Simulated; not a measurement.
# C5H12B2 at 2 levels of theory: results, times and hardware

C5H12B2 (SMILES BC1(B)CCCC1) has 19 atoms, and is taken here as neutral and with spin multiplicity 1. A run at the r²SCAN-D4/def2-SVP level (158 basis functions) needed 4.8 s, on 2 threads of an Arm Neoverse V1. Every run below took under ten seconds.

Neighbour distances: C–C 1.53 to 1.54 Å, B–C 1.57 to 1.58 Å, C–H 1.09 Å, B–H 1.17 Å. Single points, run with an electronic-structure code. Each run used 2 threads of an Arm Neoverse V1.

| Method | Basis | Energy (hartree) | HOMO–LUMO gap (eV) | Wall time | Notes |
| --- | --- | --- | --- | --- | --- |
| r²SCAN-D4 | def2-SVP (158 functions) | −247.05273 | 3.91 | 4.8 s | no search from other starts |
| HF | STO-3G (47 functions) | −242.76806 | – | 0.38 s |  |

No cost ratio is given, since the runs differ in settings.

The r²SCAN-D4/def2-SVP run was launched with `dft run input.yaml --threads 2 --pin off --max-ram 5220MiB --events-out events.jsonl --progress --plain --runs-dir runs`.

Times are wall-clock times, each measured once on a host shared with other jobs, which makes it rough. The times of the program are those of a development build of December 2026. Unless noted, its times include a search for a lower state from other starts. Results belong to these settings; their convergence is not shown here.
